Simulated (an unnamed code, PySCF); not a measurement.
How long does full CI take for SnH2?

SnH2 has 3 atoms, and is taken here as neutral and with spin multiplicity 3, which need not be its ground state. A run at the full CI/def2-TZVP level (62 basis functions) finished in 19 s in the unnamed code, on one NVIDIA H100 GPU and 2 threads of an AMD EPYC 7R13 (Zen 3).

Neighbour distances: Sn–H 1.72 Å. The geometry need not be a minimum. Single points, computed with the unnamed code. Settings: core potential.

Method               Basis                      Energy (hartree)  Correlation energy (hartree)  Wall time  Hardware                                            Notes
PBE                  def2-SVP (36 functions)    −215.39543        –                             0.57 s     1 thread, Arm Neoverse V2                           unrestricted
revPBE               def2-SVP (36 functions)    −215.45455        –                             0.57 s     1 thread, Arm Neoverse V2                           unrestricted
r²SCAN               def2-SVP (36 functions)    −215.48680        –                             1.4 s      1 thread, Arm Neoverse V2                           unrestricted
HF                   def2-SVP (36 functions)    −214.44643        –                             0.75 s     1 thread, Arm Neoverse V2                           unrestricted
HSE06                def2-SVP (36 functions)    −215.40780        –                             1.1 s      1 thread, Arm Neoverse V2                           unrestricted
PBE0                 def2-SVP (36 functions)    −215.40952        –                             0.87 s     1 thread, Arm Neoverse V2                           unrestricted
ωB97M-V              def2-SVP (36 functions)    −215.34516        –                             3.9 s      1 thread, Arm Neoverse V2                           unrestricted
B2PLYP               def2-SVP (36 functions)    −215.11594        –                             0.87 s     1 thread, Arm Neoverse V2                           9 frozen orbitals; unrestricted
MP2                  def2-SVP (36 functions)    −214.55130        −0.10487                      0.30 s     1 thread, Arm Neoverse V1                           no frozen orbitals; unrestricted; no search from other starts
RPA@PBE              def2-SVP (36 functions)    −214.57990        −0.15230                      0.87 s     1 thread, Arm Neoverse V2                           9 frozen orbitals; unrestricted
FIC-NEVPT4(SD)(6,4)  def2-SVP (36 functions)    −214.52490        –                             0.84 s     1 thread, Arm Neoverse V2                           frozen core; restricted open-shell
CCSD(T)              def2-SVP (36 functions)    −214.53033        −0.08390                      0.48 s     1 thread, Arm Neoverse V2                           9 frozen orbitals; unrestricted
CCSD(T)              def2-TZVPP (78 functions)  −214.55605        −0.10135                      12 s       1 thread, Arm Neoverse V1                           9 frozen orbitals; unrestricted; also forces
CCSDT                def2-SVP (36 functions)    −214.53089        −0.08446                      1.9 s      1 thread, Arm Neoverse V1                           9 frozen orbitals; unrestricted
CCSDT(Q)             def2-SVP (36 functions)    −214.53092        −0.08449                      2.7 s      1 thread, Arm Neoverse V2                           9 frozen orbitals; unrestricted
full CI              def2-SVP (36 functions)    −214.53019        –                             7.5 s      1 thread, Arm Neoverse V2                           9 frozen orbitals; restricted open-shell
full CI              def2-TZVP (62 functions)   −214.55032        –                             19 s       1 × NVIDIA H100 + 2 threads, AMD EPYC 7R13 (Zen 3)  9 frozen orbitals; restricted open-shell

No ratio to PBE/def2-SVP is drawn for the higher levels, because of different hardware or settings or searches for a lower state. CCSDT(Q)/def2-SVP lies 0.59 millihartree below CCSD(T)/def2-SVP.

Another geometry was used too. Neighbour distances: Sn–H 1.80 Å. Single points, computed with PySCF 2.14.0. Settings: STO-3G (29 functions); unrestricted. Each one ran with 1 thread of an AMD EPYC 9R45 (Zen 5).

Method   Energy (hartree)  Correlation energy (hartree)  Dipole (D)  Notes
PBE      −5965.76428       –                             1.59
r²SCAN   −5966.56879       –                             1.87
B3LYP    −5966.37962       –                             1.81
B2PLYP   −5965.90324       –                             –           18 frozen orbitals
MP2      −5964.37270       −0.02546                      –           18 frozen orbitals
CISD     −5964.38932       −0.04208                      –           18 frozen orbitals
CCSD(T)  −5964.39039       −0.04315                      –           18 frozen orbitals
CCSDT    −5964.39057       −0.04333                      –           18 frozen orbitals

No ratio to PBE is drawn for the higher levels, because of a very short run. CCSDT lies 0.18 millihartree below CCSD(T).

The full CI/def2-TZVP run was launched with:
    dft run in.yaml --threads 2 --pin off --events-out ev --progress --plain --max-ram 31488MiB --backend cuda --devices 0, --max-vram 37GiB

Times are wall-clock times, each measured once on a host shared with other jobs, which makes it rough. Other jobs may have used the GPU too. The unnamed code was a development build of December 2026, and later builds may differ in speed. Unless noted, its times include a search for a lower state from other starts. The results hold for the settings shown, and need not be converged.
